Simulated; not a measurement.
# How long does RPA@PBE take for Bi7?

Bi7 has 7 atoms, and is taken here with a charge of −1 and with spin multiplicity 1. A run at the RPA@PBE/def2-SVPD level (224 basis functions) finished in 59 s, on 4 threads of an Intel Xeon Platinum 8259CL (Cascade Lake), building on an earlier run. Every run below took under a minute.

Neighbour distances: Bi–Bi 2.84 to 3.08 Å. Single points, computed with an electronic-structure code. Settings: no search from other starts; core potential; started from an earlier run. Hardware for each run: 4 threads of an Intel Xeon Platinum 8259CL (Cascade Lake).

| Method | Basis | Energy (hartree) | Correlation energy (hartree) | HOMO–LUMO gap (eV) | Wall time | Notes |
| --- | --- | --- | --- | --- | --- | --- |
| LDA | def2-SVP (182 functions) | −1500.92005 | – | 0.06 | 2.6 s |  |
| PBE-D4 | def2-SVP (182 functions) | −1503.02743 | – | 0.07 | 4.4 s | also forces |
| r²SCAN-D4 | def2-SVP (182 functions) | −1503.49800 | – | 0.10 | 8.5 s |  |
| BHLYP-D4 | def2-SVP (182 functions) | −1501.99973 | – | 2.03 | 9.5 s |  |
| PBE0-D4 | def2-SVP (182 functions) | −1502.83190 | – | 0.93 | 11 s |  |
| PBE-QIDH | def2-SVP (182 functions) | −1500.44049 | – | – | 12 s | 28 frozen orbitals |
| MP2 | def2-SVPD (224 functions) | −1496.04962 | −0.88361 | – | 17 s | 28 frozen orbitals |
| RPA@PBE | def2-SVPD (224 functions) | −1496.34575 | −1.28604 | – | 59 s | 28 frozen orbitals |

No ratio to PBE-D4/def2-SVP is drawn for the higher levels, since the runs differ in settings.

The RPA@PBE/def2-SVPD run was launched with `dft run in.yaml --threads 4 --pin off --events-out ev --progress --plain --max-ram 4787MiB`.

Each time is the wall time of a single run on a host shared with other jobs, which makes it rough. The times of the program are those of a development build of December 2026. The results hold for the settings shown, and need not be converged.
